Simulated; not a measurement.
# C4H4BF3: results and run times by method

C4H4BF3 (SMILES CC1=C(F)C1B(F)F) has 12 atoms, and is taken here as neutral and with spin multiplicity 1. A run at the r²SCAN-D4/def2-SVP level (132 basis functions) took 1.2 s, on 4 threads of an Arm Neoverse V2. Every run below took under ten seconds.

Neighbour distances include: C–F 1.31 Å, B–F 1.32 Å, C–C 1.28 to 1.56 Å, B–C 1.55 Å. Single points, computed with an electronic-structure code. Each run used 4 threads of an Arm Neoverse V2.
- r²SCAN-D4 (def2-SVP, 132 functions; no search from other starts): 1.2 s; energy −478.64684 hartree
- HF (STO-3G, 44 functions): 0.14 s; energy −470.45461 hartree

No ratio is drawn from the two times, since the runs differ in settings.

The r²SCAN-D4/def2-SVP run was launched with `dft run input.yaml --threads 4 --pin off --max-ram 7830MiB --events-out events.jsonl --progress --plain --runs-dir runs`.

Times are wall-clock times, each measured once on a shared host, where other jobs can slow it. The program was a development build of December 2026, and later builds may differ in speed. Unless noted, its times include a search for a lower state from other starts. The results hold for the settings shown, and need not be converged.
